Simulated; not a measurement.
# How long does CCSD(T) take for NaSiH3?

NaSiH3 has 5 atoms, and is taken here as neutral and with spin multiplicity 1. A run at the CCSD(T)/def2-TZVPP level (116 basis functions) finished in 5.5 s, on 2 threads of an Arm Neoverse V1. Every run below took under ten seconds.

Neighbour distances: Na–Si 2.71 Å, Si–H 1.56 Å, Na–H 2.25 Å. Single points, computed with an electronic-structure code. Settings: def2-TZVPP (116 functions). Each run used 2 threads of an Arm Neoverse V1.
- PBE-D4: 1.1 s; energy −453.30207 hartree
- r²SCAN-D4: 2.6 s; energy −453.51176 hartree
- B3LYP-D4: 1.6 s; energy −453.61689 hartree
- PBE0-D4: 1.3 s; energy −453.34521 hartree, HOMO–LUMO gap 3.55 eV
- ωB97M-V: 5.5 s; energy −453.52251 hartree
- CCSD(T) (6 frozen orbitals): 5.5 s; energy −452.86815 hartree, correlation energy −0.36029 hartree

At the same numerical settings on the same kind of machine, r²SCAN-D4 took about 2.3 times as long as PBE-D4, ωB97M-V about 5.0 times and CCSD(T) about 5.0 times.

The CCSD(T) run was launched with `dft run in.yaml --threads 2 --pin off --events-out ev --progress --plain --max-ram 4352MiB`.

Times are wall-clock times, each measured once on a host shared with other jobs, which makes it rough. The program was a development build of December 2026, and later builds may differ in speed. Unless noted, its times include a search for a lower state from other starts. The results hold for the settings shown, and need not be converged.
